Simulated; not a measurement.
How long does CCSD(T) take for Al2H2ClF?

Al2H2ClF has 6 atoms, and is taken here as neutral and with spin multiplicity 1. A run at the CCSD(T)/def2-TZVPP level (185 basis functions) finished in 43 s, on 2 threads of an Arm Neoverse V2.

Neighbour distances include: Al–Cl 2.26 Å, Al–Al 2.88 Å, Al–F 2.11 Å, Al–H 1.61 Å. Single points, computed with an electronic-structure code. Settings: def2-TZVPP (185 functions). Hardware for each run: 2 threads of an Arm Neoverse V2.

Method     Energy (hartree)  Correlation energy (hartree)  HOMO–LUMO gap (eV)  Wall time  Notes
PBE-D4     −1045.66755       –                             –                   2.3 s
r²SCAN-D4  −1046.08267       –                             –                   5.5 s
B3LYP-D4   −1046.28730       –                             –                   2.9 s
PBE0-D4    −1045.74348       –                             2.86                3.5 s
ωB97M-V    −1046.13388       –                             –                   9.5 s
CCSD(T)    −1044.70125       −0.66239                      –                   43 s       16 frozen orbitals

On like hardware and at like settings, r²SCAN-D4 took about 2.4 times as long as PBE-D4, ωB97M-V about 4.1 times and CCSD(T) about 18 times.

The CCSD(T) run was launched with:
    dft run in.yaml --threads 2 --pin off --events-out ev --progress --plain --max-ram 4352MiB

Each time is the wall time of a single run on a shared host, where other jobs can slow it. The program was a development build of December 2026, and later builds may differ in speed. Unless noted, its times include a search for a lower state from other starts. The results hold for the settings shown, and need not be converged.
